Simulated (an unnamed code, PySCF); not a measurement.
# C5H4F2 at 8 levels of theory: results, times and hardware

C5H4F2 (SMILES FC1=C(F)CC=C1) has 11 atoms, and is taken here as neutral and with spin multiplicity 1.

Neighbour distances: C–F 1.32 Å, C–C 1.35 to 1.50 Å, C–H 1.09 to 1.11 Å. NMR calculations, computed with PySCF 2.14.0 (with in-house routines). Settings: pcSseg-1 (139 functions); density fitting. Hardware for each run: 1 thread of an Arm Neoverse V1.

| Method | Mean C shielding (ppm) | Mean H shielding (ppm) | HOMO–LUMO gap (eV) | Wall time |
| --- | --- | --- | --- | --- |
| BLYP | 55.4 | 26.87 | 3.58 | 16 s |
| OPBE | 71.7 | 26.64 | 3.64 | 17 s |
| B97-2 | 66.4 | 26.79 | 5.33 | 10 s |
| BHandHLYP | 63.2 | 26.83 | 7.66 | 9.7 s |
| CAM-B3LYP | 59.8 | 26.74 | 8.08 | 14 s |

On like hardware and at like settings, CAM-B3LYP took about 0.82 times as long as BLYP. A ratio under one can come from fewer iterations or a quieter host.

Another geometry was used too. Neighbour distances: C–F 1.34 Å, C–C 1.36 to 1.51 Å, C–H 1.10 to 1.11 Å. Single points, run with the unnamed code. Hardware for each run: 2 threads of an Arm Neoverse V1.

| Method | Basis | Energy (hartree) | Correlation energy (hartree) | Notes |
| --- | --- | --- | --- | --- |
| MP2 | def2-TZVPP (273 functions) | −391.92085 | −1.28156 | 7 frozen orbitals |
| CCSD(T) | def2-SVP (118 functions) | −391.26723 | −1.09088 | 7 frozen orbitals |

Another geometry was used too. Neighbour distances: C–F 1.34 Å, C–C 1.34 to 1.49 Å, C–H 1.07 to 1.09 Å. Single point, computed with the unnamed code. Settings: def2-SVP (118 functions); no search from other starts. r²SCAN-D4 result: energy −392.07261 hartree, HOMO–LUMO gap 3.95 eV.

The CCSD(T)/def2-SVP run was launched with `dft run input.yaml --threads 2 --pin off --max-ram 5220MiB --events-out events.jsonl --progress --plain --runs-dir runs`.

Times are wall-clock times, each measured once on a shared host, where other jobs can slow it. The unnamed code was a development build of December 2026. Results belong to these settings; their convergence is not shown here.
